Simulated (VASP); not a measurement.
# Be: results and run times by method

The system is a crystal of composition Be. A relaxation of cell and atoms at the r²SCAN level (4 atoms, 6×6×6 k mesh) needed 36 min in VASP, with 1 MPI rank on an AMD EPYC (Zen 5).

Starting cell: 4 atoms, space group Cmce, edges of 3.349, 3.349 and 3.408 Å, angles of 90°, 90° and 118.9°, 8.36 Å³ per atom. Relaxations of cell and atoms, computed with VASP 6.6.1. Settings: a 6×6×6 k mesh; no spin polarisation.

| Method | Basis | Relaxed volume (Å³/atom) | Gap (eV) | Wall time | Hardware |
| --- | --- | --- | --- | --- | --- |
| PBEsol | PAW (Be), 600 eV | 8.81 | none | 3.5 min | 1 MPI rank, Intel Xeon (Emerald Rapids) |
| r²SCAN | PAW (Be), 660 eV | 8.94 | none | 36 min | 1 MPI rank, AMD EPYC (Zen 5) |

No cost ratio is given, since the runs differ in hardware and settings. The time of r²SCAN includes a first relaxation with PBE, which took 4.6 min.

Each step of the r²SCAN run was launched with `mpirun -np 1 vasp_std > vasp.out`.

Times are wall-clock times, each measured once on a host shared with other jobs, which makes it rough. Results belong to these settings; their convergence is not shown here.
